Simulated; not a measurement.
# What r²SCAN and CCSD(T) cost for AlSi2NH6Cl2

AlSi2NH6Cl2 (SMILES [SiH3][N]([AlH][Cl])[SiH2]Cl) has 12 atoms, and is taken here as neutral and with spin multiplicity 1. A run at the CCSD(T)/def2-SVP level (134 basis functions) needed 22 s, on 2 threads of an Arm Neoverse V2. Every run below took under a minute.

Neighbour distances include: Si–Cl 2.08 Å, Al–Cl 2.10 Å, Si–N 1.73 to 1.77 Å, Al–N 1.80 Å. Single points, run with an electronic-structure code. Each run used 2 threads of an Arm Neoverse V2.
- MP2 (def2-TZVPP, 325 functions; 26 frozen orbitals): 15 s; energy −1797.93611 hartree, correlation energy −0.90728 hartree
- CCSD(T) (def2-SVP, 134 functions; 26 frozen orbitals): 22 s; energy −1797.12841 hartree, correlation energy −0.77727 hartree

No ratio is drawn from the two times, since the runs differ in settings.

Another geometry was used too. Neighbour distances include: Si–Cl 2.01 Å, Al–Cl 2.02 Å, Si–N 1.74 to 1.75 Å, Al–N 1.82 Å. Single point, computed with an electronic-structure code. Settings: def2-SVP (134 functions); no search from other starts. r²SCAN-D4 took 4.2 s on 2 threads of an Arm Neoverse V2. Result: energy −1799.60887 hartree, HOMO–LUMO gap 5.68 eV.

The CCSD(T)/def2-SVP run was launched with `dft run input.yaml --threads 2 --pin off --max-ram 6090MiB --events-out events.jsonl --progress --plain --runs-dir runs`.

Each time is the wall time of a single run on a host shared with other jobs, which makes it rough. The times of the program are those of a development build of December 2026. Unless noted, its times include a search for a lower state from other starts. The results hold for the settings shown, and need not be converged.
